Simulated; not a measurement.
C5H8BClSi: results and run times by method

C5H8BClSi (SMILES C=C1BC=C(CCl)[SiH2]1) has 16 atoms, and is taken here as neutral and with spin multiplicity 1. A run at the CCSD(T)/def2-SVP level (160 basis functions) needed 49 s, on 4 threads of an Arm Neoverse V1.

Neighbour distances include: C–Cl 1.81 Å, Si–C 1.89 to 1.91 Å, C–C 1.36 to 1.49 Å, B–C 1.56 Å. Single points, run with an electronic-structure code. Each one ran with 4 threads of an Arm Neoverse V1.

Method   Basis                       Energy (hartree)  Correlation energy (hartree)  Wall time  Notes
MP2      def2-TZVPP (382 functions)  −968.38032        −1.19971                      16 s       16 frozen orbitals
CCSD(T)  def2-SVP (160 functions)    −967.76624        −1.08337                      49 s       16 frozen orbitals

No cost ratio is given, since the runs differ in settings.

Another geometry was used too. Neighbour distances include: C–Cl 1.79 Å, Si–C 1.89 to 1.90 Å, C–C 1.33 to 1.48 Å, B–C 1.55 to 1.56 Å. Single point, computed with an electronic-structure code. Settings: def2-SVP (160 functions); no search from other starts. r²SCAN-D4 took 2.5 s on 4 threads of an Arm Neoverse V1. Result: energy −969.25707 hartree.

The CCSD(T)/def2-SVP run was launched with:
    dft run input.yaml --threads 4 --pin off --max-ram 7830MiB --events-out events.jsonl --progress --plain --runs-dir runs

Each time is the wall time of a single run on a shared host, where other jobs can slow it. The times of the program are those of a development build of December 2026. Unless noted, its times include a search for a lower state from other starts. Results belong to these settings; their convergence is not shown here.
